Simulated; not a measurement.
# What HF and r²SCAN cost for C2H7Al2

C2H7Al2 has 11 atoms, and is taken here with a charge of +1 and with spin multiplicity 1. A run at the r²SCAN-D4/def2-SVP level (99 basis functions) needed 1.6 s, on 2 threads of an Arm Neoverse V2. Every run below took under ten seconds.

Neighbour distances include: Al–Al 2.75 Å, Al–C 2.03 Å, C–C 1.54 Å, Al–H 1.55 to 1.83 Å. Single points, computed with an electronic-structure code. Each one ran with 2 threads of an Arm Neoverse V2.

| Method | Basis | Energy (hartree) | Wall time | Notes |
| --- | --- | --- | --- | --- |
| r²SCAN-D4 | def2-SVP (99 functions) | −564.66734 | 1.6 s | no search from other starts |
| HF | STO-3G (35 functions) | −556.73871 | 0.12 s |  |

No ratio is drawn from the two times, since the runs differ in settings.

The r²SCAN-D4/def2-SVP run was launched with `dft run input.yaml --threads 2 --pin off --max-ram 4350MiB --events-out events.jsonl --progress --plain --runs-dir runs`.

Each time is the wall time of a single run on a host shared with other jobs, which makes it rough. The program was a development build of December 2026, and later builds may differ in speed. Unless noted, its times include a search for a lower state from other starts. The results hold for the settings shown, and need not be converged.
